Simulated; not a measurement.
How long does CCSD(T) take for Be2F5?

Be2F5 has 7 atoms, and is taken here as neutral and with spin multiplicity 2. A run at the CCSD(T)/def2-SVPD level (139 basis functions) finished in 4.5 min, on 4 threads of an Arm Neoverse V2, building on an earlier run.

Neighbour distances: Be–F 1.47 to 1.58 Å. Single points, run with an electronic-structure code. Settings: unrestricted; no search from other starts; started from an earlier run. Each run used 4 threads of an Arm Neoverse V2.

Method     Basis                       Energy (hartree)  Correlation energy (hartree)  Wall time  Notes
PBE-D4     def2-TZVPD (244 functions)  −528.68637        –                             4.2 s
r²SCAN-D4  def2-TZVPD (244 functions)  −528.98792        –                             9.0 s
PBE0-D4    def2-TZVPD (244 functions)  −528.64980        –                             14 s
CCSD(T)    def2-SVPD (139 functions)   −527.34951        −1.06344                      4.5 min    5 frozen orbitals

No ratio to PBE-D4/def2-TZVPD is drawn for r²SCAN-D4/def2-TZVPD, PBE0-D4/def2-TZVPD or CCSD(T)/def2-SVPD, because of different settings or a start from an earlier run. The T1 diagnostic reaches 0.048, so coupled cluster is less dependable here than usual.

The CCSD(T)/def2-SVPD run was launched with:
    dft run in.yaml --threads 4 --pin off --events-out ev --progress --plain --max-ram 3916MiB

Each time is the wall time of a single run on a shared host, where other jobs can slow it. The program was a development build of December 2026, and later builds may differ in speed. The results hold for the settings shown, and need not be converged.
